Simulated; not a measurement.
# Timings for TaN4H8Cl: PBE, CCSD(T) and more

TaN4H8Cl has 14 atoms, and is taken here as neutral and with spin multiplicity 1. A run at the CCSD(T)/def2-TZVP level (239 basis functions) needed 4.0 min, on 8 threads of an Arm Neoverse V1. Every run below took under five minutes.

Neighbour distances: Ta–Cl 2.43 Å, Ta–N 1.97 to 2.00 Å, N–H 1.01 to 1.02 Å. Single points, run with an electronic-structure code. Settings: core potential. Each run used 8 threads of an Arm Neoverse V1.

| Method | Basis | Energy (hartree) | Dipole (D) | Wall time | Notes |
| --- | --- | --- | --- | --- | --- |
| LDA | def2-TZVPP | −737.96860 | 4.28 | 2.2 s | also forces |
| PBE-D4 | def2-TZVPP | −740.96942 | 4.24 | 3.3 s | also forces |
| B97M-V | def2-TZVPP | −741.23048 | 4.24 | 14 s | also forces |
| r²SCAN-D4 | def2-TZVPP | −741.26710 | 4.32 | 6.2 s | also forces |
| B3LYP-D4 | def2-TZVPP | −741.43965 | 4.27 | 6.1 s | also forces |
| PBE0-D4 | def2-TZVPP | −740.96628 | 4.31 | 6.2 s | also forces |
| ωB97M-V | def2-TZVPP | −741.17681 | 4.27 | 15 s | also forces |
| PBE-QIDH | def2-TZVPP | −740.74467 | – | 8.5 s |  |
| MP2 | def2-TZVPP | −740.11534 | – | 5.3 s |  |
| CCSD(T) | def2-TZVP (239 functions) | −740.12444 | – | 4.0 min |  |

On like hardware and at like settings, r²SCAN-D4/def2-TZVPP took about 1.9 times as long as PBE-D4/def2-TZVPP, and ωB97M-V/def2-TZVPP about 4.6 times. No ratio to PBE-D4/def2-TZVPP is drawn for PBE-QIDH/def2-TZVPP, MP2/def2-TZVPP or CCSD(T)/def2-TZVP, since the runs differ in settings.

The CCSD(T)/def2-TZVP run was launched with `dft run input.yaml --threads 8 --pin off --max-ram 18432MiB --backend cpu --events-out ev --progress --plain --runs-dir out`.

Each time is the wall time of a single run on a shared host, where other jobs can slow it. The program was a development build of December 2026, and later builds may differ in speed. Unless noted, its times include a search for a lower state from other starts. The results hold for the settings shown, and need not be converged.
